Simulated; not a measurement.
# The cost of calculations on CH6AlSSi

CH6AlSSi has 10 atoms, and is taken here with a charge of +1 and with spin multiplicity 1. A run at the r²SCAN-D4/def2-SVP level (98 basis functions) finished in 2.2 s, on 2 threads of an Arm Neoverse V1.

Neighbour distances include: Al–S 2.43 Å, Al–Si 2.54 Å, C–S 1.63 Å, Si–C 1.94 Å. No bond of normal length joins CH4AlSSi, H and H, which come within 0.90 Å. Single points, run with an electronic-structure code. Each run used 2 threads of an Arm Neoverse V1.
- r²SCAN-D4 (def2-SVP, 98 functions; no search from other starts): 2.2 s; energy −970.98175 hartree
- HF (STO-3G, 38 functions): 0.18 s; energy −958.34830 hartree

No ratio is drawn from the two times, since the runs differ in settings.

The r²SCAN-D4/def2-SVP run was launched with `dft run input.yaml --threads 2 --pin off --max-ram 4350MiB --events-out events.jsonl --progress --plain --runs-dir runs`.

Times are wall-clock times, each measured once on a shared host, where other jobs can slow it. The times of the program are those of a development build of December 2026. Unless noted, its times include a search for a lower state from other starts. Results belong to these settings; their convergence is not shown here.
